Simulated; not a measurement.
CHF5OSn: results and run times by method

CHF5OSn (SMILES [F][SnH]([F])[O]C(F)(F)F) has 9 atoms, and is taken here as neutral and with spin multiplicity 1. A run at the CCSD(T)/def2-TZVPP level (281 basis functions) finished in 14 s, on one NVIDIA H100 GPU and 2 threads of an AMD EPYC 7R13 (Zen 3). Every run below took under a minute.

Neighbour distances include: Sn–F 1.89 Å, Sn–O 1.96 Å, C–F 1.33 to 1.35 Å, C–O 1.33 Å. Single points, run with an electronic-structure code. Settings: core potential. Hardware for each run: one NVIDIA H100 GPU and 2 threads of an AMD EPYC 7R13 (Zen 3).

Method     Basis                       Energy (hartree)  Correlation energy (hartree)  HOMO–LUMO gap (eV)  Dipole (D)  Wall time  Notes
PBE-D4     def2-TZVPP (281 functions)  −827.23592        –                             5.40                3.63        3.6 s      also forces
r²SCAN-D4  def2-TZVPP (281 functions)  −827.65070        –                             6.14                3.76        4.2 s      also forces
B3LYP-D4   def2-TZVPP (281 functions)  −827.89679        –                             7.64                3.85        3.7 s      also forces
PBE0-D4    def2-TZVPP (281 functions)  −827.23572        –                             8.32                –           3.8 s
ωB97X-V    def2-TZVPP (281 functions)  −827.60257        –                             13.12               –           2.8 s
B2PLYP     def2-TZVPP (281 functions)  −827.27420        –                             –                   –           4.7 s      11 frozen orbitals
MP2        def2-QZVPP (511 functions)  −826.57307        −2.30844                      –                   –           4.2 s      11 frozen orbitals
CCSD(T)    def2-TZVPP (281 functions)  −826.23181        −1.99907                      –                   –           14 s       11 frozen orbitals

No ratio to PBE-D4/def2-TZVPP is drawn for the higher levels, because of different settings or a GPU on a shared host.

The CCSD(T)/def2-TZVPP run was launched with:
    dft run in.yaml --threads 2 --pin off --events-out ev --progress --plain --max-ram 22528MiB --backend cuda --devices 0, --max-vram 18GiB

Each time is the wall time of a single run on a shared host, where other jobs can slow it. Other jobs may have used the GPU too. The times of the program are those of a development build of December 2026. Unless noted, its times include a search for a lower state from other starts. Results belong to these settings; their convergence is not shown here.
